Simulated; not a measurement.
# C5H7BO at 2 levels of theory: results, times and hardware

C5H7BO (SMILES BC1C=CC=C1O) has 14 atoms, and is taken here as neutral and with spin multiplicity 1. A run at the r²SCAN-D4/def2-SVP level (133 basis functions) finished in 1.8 s, on 2 threads of an Intel Xeon 6975P-C (Granite Rapids). Every run below took under ten seconds.

Neighbour distances include: C–O 1.36 Å, C–C 1.35 to 1.50 Å, B–C 1.58 Å, O–H 0.96 Å. Single points, run with an electronic-structure code. Each run used 2 threads of an Intel Xeon 6975P-C (Granite Rapids).
- r²SCAN-D4 (def2-SVP, 133 functions; no search from other starts): 1.8 s; energy −294.36232 hartree, HOMO–LUMO gap 2.97 eV
- HF (STO-3G, 42 functions): 0.26 s; energy −289.23149 hartree

No ratio is drawn from the two times, since the runs differ in settings.

The r²SCAN-D4/def2-SVP run was launched with `dft run input.yaml --threads 2 --pin off --max-ram 5220MiB --events-out events.jsonl --progress --plain --runs-dir runs`.

Times are wall-clock times, each measured once on a shared host, where other jobs can slow it. The times of the program are those of a development build of December 2026. Unless noted, its times include a search for a lower state from other starts. Results belong to these settings; their convergence is not shown here.
